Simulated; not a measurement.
AlGeH2: results and run times by method

AlGeH2 has 4 atoms, and is taken here with a charge of +1 and with spin multiplicity 1. A run at the CCSDTQ/cc-pVDZ level (55 basis functions) took 4.0 s, on one NVIDIA H100 GPU and 2 threads of an AMD EPYC 7R13 (Zen 3).

Neighbour distances: Al–Ge 2.51 Å, Al–H 1.60 Å. Single points, computed with an electronic-structure code.

Method    Basis                    Energy (hartree)  Correlation energy (hartree)  Wall time  Hardware                                            Notes
PBE       cc-pVTZ (105 functions)  −2319.86199       –                             21 s       1 thread, AMD EPYC 7R13 (Zen 3)                     unrestricted
r²SCAN    cc-pVTZ (105 functions)  −2320.27312       –                             53 s       1 thread, AMD EPYC 7R13 (Zen 3)                     unrestricted; also forces
HF        cc-pVTZ (105 functions)  −2318.18581       –                             11 s       1 thread, AMD EPYC 7R13 (Zen 3)                     unrestricted
B3LYP     cc-pVTZ (105 functions)  −2320.39246       –                             17 s       1 thread, AMD EPYC 7R13 (Zen 3)                     unrestricted
HSE06     cc-pVTZ (105 functions)  −2319.93252       –                             19 s       1 thread, AMD EPYC 7R13 (Zen 3)                     unrestricted
PBE0      cc-pVTZ (105 functions)  −2319.93787       –                             16 s       1 thread, AMD EPYC 7R13 (Zen 3)                     unrestricted; also forces
B2PLYP    cc-pVTZ (105 functions)  −2319.78911       –                             20 s       1 thread, AMD EPYC 7R13 (Zen 3)                     19 frozen orbitals; unrestricted
RPA@PBE   cc-pVTZ (105 functions)  −2318.44947       −0.30677                      29 s       1 thread, AMD EPYC 7R13 (Zen 3)                     19 frozen orbitals; unrestricted
CCSD(T)   cc-pVTZ (105 functions)  −2318.34876       −0.17351                      8.5 s      1 thread, AMD EPYC 7R13 (Zen 3)                     19 frozen orbitals; also forces
CCSDT(Q)  cc-pVTZ (105 functions)  −2318.35003       −0.17478                      3.1 s      1 × NVIDIA H100 + 2 threads, AMD EPYC 7R13 (Zen 3)  19 frozen orbitals
CCSDTQ    cc-pVDZ (55 functions)   −2318.24410       −0.14984                      4.0 s      1 × NVIDIA H100 + 2 threads, AMD EPYC 7R13 (Zen 3)  19 frozen orbitals

No ratio to PBE/cc-pVTZ is drawn for the higher levels, because of different hardware or settings or searches for a lower state. ⟨S²⟩ of the unrestricted determinant reaches 0.72, against 0.00 for a pure spin state. CCSDT(Q)/cc-pVTZ lies 1.27 millihartree below CCSD(T)/cc-pVTZ.

The CCSDTQ/cc-pVDZ run was launched with:
    dft run in.yaml --threads 2 --pin off --events-out ev --progress --plain --max-ram 16896MiB --backend cuda --devices 0, --max-vram 18GiB

Times are wall-clock times, each measured once on a host shared with other jobs, which makes it rough. Other jobs may have used the GPU too. The times of the program are those of a development build of December 2026. Unless noted, its times include a search for a lower state from other starts. The results hold for the settings shown, and need not be converged.
